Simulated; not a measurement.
# Timings for Ni2H3: PBE, PBE-QIDH and more

Ni2H3 has 5 atoms, and is taken here with a charge of +1 and with spin multiplicity 1. A run at the PBE-QIDH/def2-TZVP level (108 basis functions) needed 3.0 s, on 4 threads of an Arm Neoverse V2, building on an earlier run. Every run below took under ten seconds.

Neighbour distances: Ni–Ni 2.19 Å, Ni–H 1.50 to 1.84 Å. Single points, computed with an electronic-structure code. Settings: def2-TZVP (108 functions); no search from other starts; started from an earlier run. Hardware for each run: 4 threads of an Arm Neoverse V2.

| Method | Energy (hartree) | HOMO–LUMO gap (eV) | Wall time | Notes |
| --- | --- | --- | --- | --- |
| PBE-D4 | −3017.67088 | – | 1.1 s | also forces |
| r²SCAN-D4 | −3018.09309 | – | 2.6 s |  |
| HF | −3014.91009 | 8.80 | 0.95 s |  |
| PBE0-D4 | −3017.61223 | 2.91 | 2.1 s |  |
| PBE-QIDH | −3017.25211 | – | 3.0 s | 10 frozen orbitals |

No ratio to PBE-D4 is drawn for r²SCAN-D4, PBE0-D4 or PBE-QIDH, since the runs differ in settings.

The PBE-QIDH run was launched with `dft run in.yaml --threads 4 --pin off --events-out ev --progress --plain --max-ram 3916MiB`.

Times are wall-clock times, each measured once on a shared host, where other jobs can slow it. The program was a development build of December 2026, and later builds may differ in speed. Results belong to these settings; their convergence is not shown here.
